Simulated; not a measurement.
Timings for GaSiNH6O2: PBE, CCSD(T) and more

GaSiNH6O2 has 11 atoms, and is taken here as neutral and with spin multiplicity 1. A run at the CCSD(T)/def2-TZVPP level (267 basis functions) took 7.0 min, on 4 threads of an Arm Neoverse V1. Every run below took under ten minutes.

Neighbour distances include: Ga–O 1.82 Å, Si–O 1.66 Å, Si–N 1.70 Å, Si–H 1.48 to 1.49 Å. No bond of normal length joins SiNH5O and GaHO, which come within 2.13 Å. Single points, run with an electronic-structure code. Each one ran with 4 threads of an Arm Neoverse V1.

Method     Basis                       Energy (hartree)  Correlation energy (hartree)  HOMO–LUMO gap (eV)  Dipole (D)  Wall time  Notes
PBE-D4     def2-TZVPP (267 functions)  −2422.71481       –                             4.05                1.47        3.7 s      also forces
r²SCAN-D4  def2-TZVPP (267 functions)  −2423.23693       –                             4.48                1.56        8.0 s      also forces
PBE0-D4    def2-TZVPP (267 functions)  −2422.78106       –                             5.84                –           5.0 s
ωB97M-V    def2-TZVPP (267 functions)  −2423.18731       –                             9.76                1.37        19 s       also forces
ωB97X-V    def2-TZVPP (267 functions)  −2423.08323       –                             9.95                –           13 s
B2PLYP     def2-TZVPP (267 functions)  −2422.75838       –                             –                   –           9.5 s      17 frozen orbitals
MP2        def2-QZVPP (510 functions)  −2421.49453       −1.35595                      –                   –           41 s       17 frozen orbitals
CCSD(T)    def2-TZVPP (267 functions)  −2421.18438       −1.10572                      –                   –           7.0 min    17 frozen orbitals

On like hardware and at like settings, r²SCAN-D4/def2-TZVPP took about 2.2 times as long as PBE-D4/def2-TZVPP, and ωB97M-V/def2-TZVPP about 5.1 times. No ratio to PBE-D4/def2-TZVPP is drawn for the other higher levels, since the runs differ in settings.

The CCSD(T)/def2-TZVPP run was launched with:
    dft run in.yaml --threads 4 --pin off --events-out ev --progress --plain --max-ram 10444MiB

Each time is the wall time of a single run on a shared host, where other jobs can slow it. The times of the program are those of a development build of December 2026. Unless noted, its times include a search for a lower state from other starts. Results belong to these settings; their convergence is not shown here.
